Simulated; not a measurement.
Nb2O3: results and run times by method

Nb2O3 has 5 atoms, and is taken here as neutral and with spin multiplicity 1. A run at the CCSD(T)/def2-TZVPP level (205 basis functions) needed 4.7 min, on 4 threads of an Arm Neoverse V1, building on an earlier run.

Neighbour distances: Nb–Nb 2.39 Å, Nb–O 1.70 to 1.80 Å, O–O 1.26 Å. Single points, computed with an electronic-structure code. Settings: no search from other starts. Each one ran with 4 threads of an Arm Neoverse V1.

Method     Basis                       Energy (hartree)  Correlation energy (hartree)  HOMO–LUMO gap (eV)  Dipole (D)  Wall time  Notes
PBE-D4     def2-TZVP (173 functions)   −339.45600        –                             0.88                6.00        2.4 s      core potential; started from an earlier run; also forces
r²SCAN-D4  def2-TZVP (173 functions)   −339.54127        –                             1.08                –           4.1 s      core potential; started from an earlier run
HF         STO-3G (69 functions)       −7653.30458       –                             7.44                –           1.2 s
HSE06-D4   def2-TZVP (173 functions)   −339.29547        –                             1.72                –           2.7 s      core potential; started from an earlier run
PBE0-D4    def2-TZVP (173 functions)   −339.30368        –                             2.48                –           3.2 s      core potential; started from an earlier run
ωB97X-V    def2-TZVP (173 functions)   −339.35097        –                             6.08                –           29 s       core potential; started from an earlier run
B2PLYP     def2-TZVP (173 functions)   −339.28132        –                             –                   –           6.5 s      3 frozen orbitals; core potential; started from an earlier run
MP2        def2-TZVP (173 functions)   −338.70606        −1.59052                      –                   –           8.5 s      3 frozen orbitals; core potential; started from an earlier run
CCSD(T)    def2-TZVPP (205 functions)  −338.88691        −1.76238                      –                   –           4.7 min    3 frozen orbitals; core potential; started from an earlier run

No ratio to PBE-D4/def2-TZVP is drawn for the higher levels, since the runs differ in settings. The T1 diagnostic reaches 0.087, so coupled cluster is less dependable here than usual.

The CCSD(T)/def2-TZVPP run was launched with:
    dft run in.yaml --threads 4 --pin off --events-out ev --progress --plain --max-ram 4787MiB

Times are wall-clock times, each measured once on a shared host, where other jobs can slow it. The program was a development build of December 2026, and later builds may differ in speed. The results hold for the settings shown, and need not be converged.
